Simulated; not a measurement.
The cost of calculations on C2HGeSn

C2HGeSn has 5 atoms, and is taken here as neutral and with spin multiplicity 2. A run at the r²SCAN-D4/def2-SVP level (91 basis functions) needed 2.6 s, on 2 threads of an Intel Xeon 6975P-C (Granite Rapids).

Neighbour distances: Sn–Ge 2.80 Å, Sn–C 2.29 to 2.38 Å, Ge–C 1.95 Å, C–C 1.27 Å. No bond of normal length joins C2GeSn and H, which come within 1.95 Å. Single points, run with an electronic-structure code. Settings: unrestricted. Each one ran with 2 threads of an Intel Xeon 6975P-C (Granite Rapids).

Method     Basis                    Energy (hartree)  Wall time  Notes
r²SCAN-D4  def2-SVP (91 functions)  −2367.68649       2.6 s      no search from other starts; core potential
HF         STO-3G (56 functions)    −8090.19866       2.4 s

No ratio is drawn from the two times, since the runs differ in settings. ⟨S²⟩ of the unrestricted determinant reaches 1.07, against 0.75 for a pure spin state.

The r²SCAN-D4/def2-SVP run was launched with:
    dft run input.yaml --threads 2 --pin off --max-ram 4350MiB --events-out events.jsonl --progress --plain --runs-dir runs

Times are wall-clock times, each measured once on a shared host, where other jobs can slow it. The times of the program are those of a development build of December 2026. Unless noted, its times include a search for a lower state from other starts. Results belong to these settings; their convergence is not shown here.
